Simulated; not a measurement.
# The cost of calculations on C2H6GaNSi

C2H6GaNSi (SMILES CN=[C]1[SiH2][GaH]1) has 11 atoms, and is taken here as neutral and with spin multiplicity 1. A run at the CCSD(T)/def2-TZVPP level (267 basis functions) needed 3.4 min, on 4 threads of an AMD EPYC 7B13 (Zen 3). Every run below took under five minutes.

Neighbour distances include: Ga–Si 2.36 Å, Ga–C 2.06 Å, Si–C 1.88 Å, C–N 1.25 to 1.44 Å. Single points, run with an electronic-structure code. Each run used 4 threads of an AMD EPYC 7B13 (Zen 3).

| Method | Basis | Energy (hartree) | Correlation energy (hartree) | HOMO–LUMO gap (eV) | Dipole (D) | Wall time | Notes |
| --- | --- | --- | --- | --- | --- | --- | --- |
| LDA | def2-TZVPP (267 functions) | −2343.51234 | – | 1.56 | – | 1.5 s |  |
| revPBE-D4 | def2-TZVPP (267 functions) | −2348.67983 | – | 1.68 | – | 2.2 s |  |
| B97M-V | def2-TZVPP (267 functions) | −2348.43736 | – | 1.94 | – | 9.0 s |  |
| r²SCAN-D4 | def2-TZVPP (267 functions) | −2348.77000 | – | 1.92 | 1.51 | 4.7 s | also forces |
| HSE06-D4 | def2-TZVPP (267 functions) | −2348.33843 | – | 2.63 | – | 4.1 s |  |
| LC-ωPBE | def2-TZVPP (267 functions) | −2348.43239 | – | 7.76 | – | 3.2 s |  |
| PBE0-D4 | def2-TZVPP (267 functions) | −2348.35308 | – | 3.38 | – | 3.6 s |  |
| PBE-QIDH | def2-TZVPP (267 functions) | −2347.89257 | – | – | – | 7.0 s | 17 frozen orbitals |
| MP2 | def2-QZVPP (510 functions) | −2347.02836 | −1.17203 | – | – | 34 s | 17 frozen orbitals |
| RPA@PBE | def2-TZVPP (267 functions) | −2347.16974 | −1.45325 | – | – | 7.5 s | 17 frozen orbitals |
| CCSD(T) | def2-TZVPP (267 functions) | −2346.76032 | −0.95876 | – | – | 3.4 min | 17 frozen orbitals |

With matching settings and hardware, PBE-QIDH/def2-TZVPP took about 4.6 times as long as LDA/def2-TZVPP, RPA@PBE/def2-TZVPP about 5.0 times and CCSD(T)/def2-TZVPP about 130 times. No ratio to LDA/def2-TZVPP is drawn for r²SCAN-D4/def2-TZVPP or MP2/def2-QZVPP, since the runs differ in settings.

The CCSD(T)/def2-TZVPP run was launched with `dft run in.yaml --threads 4 --pin off --events-out ev --progress --plain --max-ram 10444MiB`.

Times are wall-clock times, each measured once on a host shared with other jobs, which makes it rough. The times of the program are those of a development build of December 2026. Unless noted, its times include a search for a lower state from other starts. The results hold for the settings shown, and need not be converged.
